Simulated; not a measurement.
The cost of calculations on C6H8O

C6H8O (SMILES CC(=O)C1=CCC1) has 15 atoms, and is taken here as neutral and with spin multiplicity 1. A run at the CCSD(T)/def2-SVP level (138 basis functions) took 63 s, on 2 threads of an Intel Xeon at 2.5 GHz (Skylake/Cascade Lake). Every run below took under five minutes.

Neighbour distances: C–O 1.22 Å, C–C 1.36 to 1.57 Å, C–H 1.10 Å. Single points, computed with an electronic-structure code. Each one ran with 2 threads of an Intel Xeon at 2.5 GHz (Skylake/Cascade Lake).

Method   Basis                       Energy (hartree)  Correlation energy (hartree)  Wall time  Notes
MP2      def2-TZVPP (329 functions)  −307.99602        −1.20646                      32 s       7 frozen orbitals
CCSD(T)  def2-SVP (138 functions)    −307.52698        −1.08205                      63 s       7 frozen orbitals

No cost ratio is given, since the runs differ in settings.

Another geometry was used too. Neighbour distances: C–O 1.21 Å, C–C 1.34 to 1.55 Å, C–H 1.08 to 1.09 Å. Single point, run with an electronic-structure code. Settings: def2-SVP (138 functions); no search from other starts. r²SCAN-D4 took 4.5 s on 2 threads of an Intel Xeon at 2.5 GHz (Skylake/Cascade Lake). Result: energy −308.21464 hartree, HOMO–LUMO gap 3.44 eV.

The CCSD(T)/def2-SVP run was launched with:
    dft run input.yaml --threads 2 --pin off --max-ram 5220MiB --events-out events.jsonl --progress --plain --runs-dir runs

Times are wall-clock times, each measured once on a shared host, where other jobs can slow it. The times of the program are those of a development build of December 2026. Unless noted, its times include a search for a lower state from other starts. The results hold for the settings shown, and need not be converged.
